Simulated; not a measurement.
# How long does CCSD(T) take for B2NH2OF?

B2NH2OF has 7 atoms, and is taken here with a charge of −1 and with spin multiplicity 2. A run at the CCSD(T)/def2-SVP level (80 basis functions) finished in 24 s, on 1 thread of an Arm Neoverse V1. Every run below took under a minute.

Neighbour distances include: B–F 1.41 Å, B–O 1.40 Å, B–N 1.40 to 1.54 Å, B–B 1.65 Å. Single points, run with an electronic-structure code. Settings: def2-SVP (80 functions); unrestricted. Hardware for each run: 1 thread of an Arm Neoverse V1.

| Method | Energy (hartree) | Correlation energy (hartree) | Wall time | Notes |
| --- | --- | --- | --- | --- |
| BLYP | −280.50652 | – | 3.3 s |  |
| PBE | −280.25822 | – | 3.3 s |  |
| r²SCAN | −280.43112 | – | 6.0 s |  |
| HF | −279.10671 | – | 0.93 s |  |
| B3LYP | −280.57596 | – | 3.9 s |  |
| PBE0-D4 | −280.27193 | – | 3.9 s |  |
| ωB97M-V | −280.48124 | – | 17 s |  |
| B2PLYP | −280.31566 | – | 4.5 s | 5 frozen orbitals |
| MP2 | −279.80327 | −0.69656 | 1.1 s | 5 frozen orbitals |
| RPA@PBE | −280.12381 | −1.06206 | 4.2 s | 5 frozen orbitals |
| CCSD(T) | −279.84599 | −0.73928 | 24 s | 5 frozen orbitals |

No ratio to PBE is drawn for the higher levels, because of different settings or searches for a lower state. MP2 gives 94 % of the correlation energy of CCSD(T).

The CCSD(T) run was launched with `dft run job.yaml --threads 1 --pin off --max-ram 3480MiB --events-out events.jsonl --progress --plain --runs-dir runs`.

Times are wall-clock times, each measured once on a shared host, where other jobs can slow it. The times of the program are those of a development build of December 2026. Unless noted, its times include a search for a lower state from other starts. The results hold for the settings shown, and need not be converged.
